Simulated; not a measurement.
The cost of calculations on ZrTiO4

The system is a crystal of composition ZrTiO4. A run at the HSE06 level (12 atoms, 4×4×2 k mesh) finished in 66 s, on one NVIDIA H100 GPU and 2 threads of an AMD EPYC 7R13 (Zen 3). Every run below took under five minutes.

Cell: 12 atoms, space group C2/m, edges of 5.784, 5.784 and 7.787 Å, angles of 109.8°, 109.8° and 39.4°, 12.84 Å³ per atom. Single points with forces, stress and bands on a path, computed with an electronic-structure code. Settings: no spin polarisation. Each one ran with one NVIDIA H100 GPU and 2 threads of an AMD EPYC 7R13 (Zen 3).

Method  Basis        k mesh  Gap (eV)  Pressure (GPa)  Largest force (eV/Å)  Wall time
PBE     PAW, 420 eV  8×8×4   2.75      3.6             0.138                 8.8 s
r²SCAN  PAW, 500 eV  8×8×4   3.16      0.0             0.005                 10 s
HSE06   PAW, 420 eV  4×4×2   4.30      −2.2            0.158                 66 s
PBE0    PAW, 420 eV  4×4×2   5.05      −2.2            0.163                 61 s

No ratio to PBE is drawn for r²SCAN, HSE06 or PBE0, since the runs differ in settings.

Starting cell: 12 atoms, space group C2/m, edges of 5.826, 5.826 and 7.829 Å, angles of 109.8°, 109.8° and 39.3°, 13.08 Å³ per atom. Relaxation of cell and atoms, run with an electronic-structure code. Settings: plane waves to 500 eV with PAW; a 6×6×4 k mesh; no spin polarisation. r²SCAN took 17 s on one NVIDIA H100 GPU and 2 threads of an AMD EPYC 7R13 (Zen 3). Result: relaxed volume 12.84 Å³/atom, gap 3.16 eV.

Times are wall-clock times, each measured once on a shared host, where other jobs can slow it. Other jobs may have used the GPU too. The times of the program are those of a development build of December 2026. Gaps are read on the k mesh, which can miss the band edges. Results belong to these settings; their convergence is not shown here.
